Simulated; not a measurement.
# Timings for Hf7GeO16: PBE, HSE06 and more

The system is a supercell of composition Hf7GeO16. A run at the HSE06 level (24 atoms, 1×1×1 shifted k mesh) finished in 25 s, on 8 threads of an Intel Xeon Platinum 8375C (Ice Lake), building on an earlier run. Every run below took under a minute.

Cell: 24 atoms, edges of 7.471, 6.784 and 7.336 Å, angles of 63.8°, 65.7° and 61.7°, 11.83 Å³ per atom. Single points with forces, run with an electronic-structure code. Settings: a 1×1×1 shifted k mesh; no spin polarisation. Each run used 8 threads of an Intel Xeon Platinum 8375C (Ice Lake).

| Method | Basis | Gap (eV) | Largest force (eV/Å) | Wall time | Notes |
| --- | --- | --- | --- | --- | --- |
| PBE | PAW (an earlier set), 550 eV | 3.60 | 0.011 | 3.5 s |  |
| r²SCAN | PAW (an earlier set), 500 eV | 4.15 | 0.312 | 6.3 s |  |
| HSE06 | PAW (an earlier set), 420 eV | 5.31 | 0.442 | 25 s | started from an earlier run; also populations and analysis of states |

No ratio to PBE is drawn for r²SCAN or HSE06, since the runs differ in settings. At one k point in this cell, the results of HSE06 may be off.

The HSE06 run was launched with `dft run input.yaml --threads 8 --pin off --max-ram 18841MiB --backend cpu --events-out ev --progress --plain --runs-dir out`.

Times are wall-clock times, each measured once on a shared host, where other jobs can slow it. The times of the program are those of a development build of December 2026. Gaps lie between the cell's highest filled and lowest empty level on the k mesh. The 1×1×1 mesh is coarse, and a denser one would cost more. The results hold for the settings shown, and need not be converged.
